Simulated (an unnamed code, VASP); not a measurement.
# What r²SCAN cost for Zr3SiN3

The system is a slab of composition Zr3SiN3. A run at the r²SCAN level (7 atoms, 9×9×1 k mesh) took 18 s in the unnamed code, on 4 threads of an Arm Neoverse V2.

Cell: 7 atoms, edges of 3.249, 3.249 and 20.113 Å, angles of 90°. Single point with forces and stress, run with VASP 6.6.1. Settings: plane waves to 520 eV with PAW (N, Si, Zr_sv); an 8×8×1 k mesh; no spin polarisation; PBE. Result: no gap, largest force 1.399 eV/Å.

The forces show that the atoms are well away from equilibrium.

Another structure of this composition: 7 atoms, edges of 3.243, 3.243 and 25.620 Å, angles of 90°, 90° and 120°. Single point with forces, stress and fields on a grid, run with the unnamed code. Settings: plane waves to 500 eV with PAW; a 9×9×1 k mesh; no spin polarisation. r²SCAN took 18 s on 4 threads of an Arm Neoverse V2. Result: no gap, largest force 6.876 eV/Å.

The forces show that the atoms are well away from equilibrium.

The r²SCAN run was launched with `dft run input.yaml --threads 4 --pin off --max-ram 10240MiB --backend cpu --events-out ev --progress --plain --runs-dir out`.

Times are wall-clock times, each measured once on a shared host, where other jobs can slow it. The times of the unnamed code are those of a development build of December 2026. Results belong to these settings; their convergence is not shown here.
